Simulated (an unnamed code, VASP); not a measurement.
# The cost of calculations on C2NH11O4

The system is a disordered cell of composition C2NH11O4. A relaxation of the atoms at the r²SCAN level (18 atoms, 1×1×1 k mesh) needed 2.7 min in the unnamed code, on 1 thread of an Arm Neoverse V1.

Starting cell: 18 atoms, edges of 6.106 Å, angles of 90°, 12.65 Å³ per atom. Relaxation of the atoms, computed with the unnamed code. Further output: fields on a grid. Settings: plane waves to 500 eV with PAW; a 1×1×1 k mesh; no spin polarisation. r²SCAN took 2.7 min on 1 thread of an Arm Neoverse V1. Result: gap 5.77 eV.

Another structure of this composition: 18 atoms, edges of 5.915 Å, angles of 90°, 11.50 Å³ per atom. Single point with forces and stress, computed with VASP 6.6.1. Settings: plane waves to 910 eV with PAW (C_h, H_h, N_h, O_h); a 1×1×1 k mesh; no spin polarisation; PBE. Result: pressure −0.7 GPa, largest force 0.215 eV/Å.

The r²SCAN run was launched with `dft run input.yaml --threads 1 --pin off --max-ram 3072MiB --backend cpu --events-out ev --progress --plain --runs-dir out`.

Each time is the wall time of a single run on a shared host, where other jobs can slow it. The unnamed code was a development build of December 2026, and later builds may differ in speed. Gaps lie between the cell's highest filled and lowest empty level on the k mesh. The 1×1×1 mesh is coarse, and a denser one would cost more. The results hold for the settings shown, and need not be converged.
